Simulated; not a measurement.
How long does r²SCAN take for GaSiNH3Se?

GaSiNH3Se has 7 atoms, and is taken here with a charge of +1 and with spin multiplicity 1. A run at the r²SCAN-D4/def2-SVP level (111 basis functions) needed 1.4 s, on 2 threads of an Intel Xeon Gold 6455B (Sapphire Rapids). Every run below took under ten seconds.

Neighbour distances: Si–Se 2.33 Å, Si–N 1.81 Å, Se–H 1.44 Å, N–H 1.02 Å. No bond of normal length joins Ga and SiNH3Se, which come within 2.42 Å. Single points, computed with an electronic-structure code. Each run used 2 threads of an Intel Xeon Gold 6455B (Sapphire Rapids).

Method     Basis                     Energy (hartree)  HOMO–LUMO gap (eV)  Wall time  Notes
r²SCAN-D4  def2-SVP (111 functions)  −4671.51258       2.79                1.4 s      no search from other starts
HF         STO-3G (53 functions)     −4615.37348       –                   2.1 s

No cost ratio is given, since the runs differ in settings.

The r²SCAN-D4/def2-SVP run was launched with:
    dft run input.yaml --threads 2 --pin off --max-ram 4350MiB --events-out events.jsonl --progress --plain --runs-dir runs

Times are wall-clock times, each measured once on a host shared with other jobs, which makes it rough. The times of the program are those of a development build of December 2026. Unless noted, its times include a search for a lower state from other starts. Results belong to these settings; their convergence is not shown here.
